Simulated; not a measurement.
TaO: results and run times by method

TaO has 2 atoms, and is taken here with a charge of +1 and with spin multiplicity 7, which need not be its ground state. A run at the CCSD(T)/def2-QZVPP level (138 basis functions) needed 64 s, on one NVIDIA H100 GPU and 2 threads of an AMD EPYC 7R13 (Zen 3).

Neighbour distances: Ta–O 1.86 Å. Single points, computed with an electronic-structure code. Settings: unrestricted; core potential.

Method    Basis                       Energy (hartree)  Correlation energy (hartree)  Wall time  Hardware                                            Notes
PBE       def2-SVP (46 functions)     −131.44994        –                             20 s       1 thread, Arm Neoverse V2
revPBE    def2-SVP (46 functions)     −131.54758        –                             15 s       1 thread, Arm Neoverse V2
r²SCAN    def2-SVP (46 functions)     −131.50747        –                             37 s       1 thread, Arm Neoverse V2                           also forces
HF        def2-SVP (46 functions)     −130.70494        –                             1.2 s      1 thread, Arm Neoverse V2
B3LYP     def2-SVP (46 functions)     −131.52100        –                             8.5 s      1 thread, Arm Neoverse V2
ωB97M-V   def2-SVP (46 functions)     −131.40228        –                             26 s       1 thread, Arm Neoverse V2                           also forces
ωB97X-V   def2-SVP (46 functions)     −131.43408        –                             38 s       1 thread, Arm Neoverse V2
B2PLYP    def2-SVP (46 functions)     −131.25790        –                             16 s       1 thread, Arm Neoverse V2                           5 frozen orbitals
MP2       def2-SVP (46 functions)     −130.83723        −0.13236                      2.2 s      1 thread, Arm Neoverse V2                           5 frozen orbitals; density fitting
RPA@PBE   def2-SVP (46 functions)     −130.97795        −0.28976                      22 s       1 thread, Arm Neoverse V2                           5 frozen orbitals
CCSD(T)   def2-SVP (46 functions)     −130.86167        −0.15673                      16 s       1 thread, Arm Neoverse V2                           5 frozen orbitals; also forces
CCSD(T)   def2-QZVPP (138 functions)  −131.04932        −0.22838                      64 s       1 × NVIDIA H100 + 2 threads, AMD EPYC 7R13 (Zen 3)  5 frozen orbitals
CCSDT(Q)  def2-SVP (46 functions)     −130.86236        −0.15742                      47 s       1 thread, Arm Neoverse V2                           5 frozen orbitals

No ratio to PBE/def2-SVP is drawn for the higher levels, because of different hardware or settings or searches for a lower state. CCSDT(Q)/def2-SVP lies 0.69 millihartree below CCSD(T)/def2-SVP.

The CCSD(T)/def2-QZVPP run was launched with:
    dft run in.yaml --threads 2 --pin off --events-out ev --progress --plain --max-ram 24576MiB --backend cuda --devices 0, --max-vram 18GiB

Each time is the wall time of a single run on a host shared with other jobs, which makes it rough. Other jobs may have used the GPU too. The times of the program are those of a development build of December 2026. Unless noted, its times include a search for a lower state from other starts. Results belong to these settings; their convergence is not shown here.
